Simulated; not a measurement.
# CH4BS at 6 levels of theory: results, times and hardware

CH4BS has 7 atoms, and is taken here with a charge of −1 and with spin multiplicity 1. A run at the CCSD(T)/def2-TZVPPD level (193 basis functions) took 35 s, on 2 threads of an Arm Neoverse V1. Every run below took under a minute.

Neighbour distances include: B–S 1.90 Å, B–C 1.44 Å, S–H 1.34 Å, C–H 1.09 Å. Single points, run with an electronic-structure code. Settings: def2-TZVPPD (193 functions). Hardware for each run: 2 threads of an Arm Neoverse V1.

| Method | Energy (hartree) | Correlation energy (hartree) | HOMO–LUMO gap (eV) | Wall time | Notes |
| --- | --- | --- | --- | --- | --- |
| PBE-D4 | −463.35817 | – | – | 2.0 s |  |
| r²SCAN-D4 | −463.55487 | – | – | 4.0 s |  |
| B3LYP-D4 | −463.66419 | – | – | 2.9 s |  |
| PBE0-D4 | −463.40159 | – | 3.46 | 2.8 s |  |
| ωB97M-V | −463.56254 | – | – | 8.5 s |  |
| CCSD(T) | −462.99415 | −0.53990 | – | 35 s | 7 frozen orbitals |

On like hardware and at like settings, r²SCAN-D4 took about 2.0 times as long as PBE-D4, ωB97M-V about 4.3 times and CCSD(T) about 18 times.

The CCSD(T) run was launched with `dft run in.yaml --threads 2 --pin off --events-out ev --progress --plain --max-ram 4352MiB`.

Times are wall-clock times, each measured once on a shared host, where other jobs can slow it. The program was a development build of December 2026, and later builds may differ in speed. Unless noted, its times include a search for a lower state from other starts. The results hold for the settings shown, and need not be converged.
